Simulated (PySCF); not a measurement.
# What B3LYP and PBE0 cost for C5H8FN

C5H8FN (SMILES [H]N=C(C=C)C(C)F) has 15 atoms, and is taken here as neutral and with spin multiplicity 1. A TDDFT calculation at the PBE0/def2-SVPD level (207 basis functions) needed 39 s in PySCF, on 1 thread of an Intel Xeon Platinum 8488C (Sapphire Rapids). Every run below took under a minute.

Neighbour distances include: C–F 1.38 Å, C–N 1.26 Å, C–C 1.33 to 1.52 Å, N–H 1.02 Å. TDDFT calculation with polarisability, computed with PySCF 2.14.0 (with in-house routines). Settings: def2-SVPD (207 functions); density fitting. PBE0 (6 singlets and 2 triplets) took 39 s on 1 thread of an Intel Xeon Platinum 8488C (Sapphire Rapids). Result: lowest singlet excitation 4.31 eV, HOMO–LUMO gap 6.01 eV.

Neighbour distances include: C–F 1.38 Å, C–N 1.26 Å, C–C 1.33 to 1.52 Å, N–H 1.02 Å. NMR calculation, run with PySCF 2.14.0 (with in-house routines). Settings: pcSseg-1 (159 functions); density fitting. B3LYP took 25 s on 1 thread of an Arm Neoverse N1. Result: mean C shielding 68.7 ppm, mean H shielding 26.86 ppm, HOMO–LUMO gap 5.62 eV.

Each time is the wall time of a single run on a host shared with other jobs, which makes it rough. Results belong to these settings; their convergence is not shown here.
